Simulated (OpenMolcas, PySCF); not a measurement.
# AgH4O4: results and run times by method

AgH4O4 has 9 atoms, and is taken here with a charge of −2 and with spin multiplicity 2. A run at the PBE0-D3(BJ)/ma-def2-SVP level (127 basis functions) finished in 67 s in PySCF, on 1 thread of an Arm Neoverse V2.

Neighbour distances: Ag–O 2.02 Å, O–H 0.98 Å. Single point, run with PySCF 2.14.0 (with in-house routines). Settings: ma-def2-SVP (127 functions); unrestricted; density fitting; core potential. PBE0-D3(BJ) took 67 s on 1 thread of an Arm Neoverse V2. Result: energy −449.61051 hartree.

The highest filled level lies above zero in at least one run, where the extra charge is then held only by the finite basis.

Another geometry was used too. Neighbour distances: Ag–O 2.18 Å, O–H 0.96 Å. Single point, computed with OpenMolcas 26.06. Settings: ANO-RCC-MB (51 functions); restricted open-shell; DKH2; HF. Result: energy −5613.38591 hartree.

Each time is the wall time of a single run on a host shared with other jobs, which makes it rough. The results hold for the settings shown, and need not be converged.
